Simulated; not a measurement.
# Timings for TiZnN3: PBE and r²SCAN

The system is a crystal of composition TiZnN3. A run at the r²SCAN level (10 atoms, 12×12×2 k mesh) needed 26 s, on 1 thread of an Intel Xeon 6975P-C (Granite Rapids). Every run below took under a minute.

Cell: 10 atoms, space group P3m1, edges of 3.079, 3.079 and 17.618 Å, angles of 90°, 90° and 120°, 14.46 Å³ per atom. Single points with forces and stress, run with an electronic-structure code. Settings: a 12×12×2 k mesh; no spin polarisation. Each run used 1 thread of an Intel Xeon 6975P-C (Granite Rapids).
- PBE (plane waves to 420 eV with PAW): 13 s; no gap, pressure 0.0 GPa, largest force 0.034 eV/Å
- r²SCAN (plane waves to 500 eV with PAW): 26 s; no gap, pressure −3.0 GPa, largest force 1.229 eV/Å

No ratio is drawn from the two times, since the runs differ in settings.

The r²SCAN run was launched with `dft run input.yaml --threads 1 --pin off --max-ram 2560MiB --backend cpu --events-out ev --progress --plain --runs-dir out`.

Each time is the wall time of a single run on a host shared with other jobs, which makes it rough. The times of the program are those of a development build of December 2026. Results belong to these settings; their convergence is not shown here.
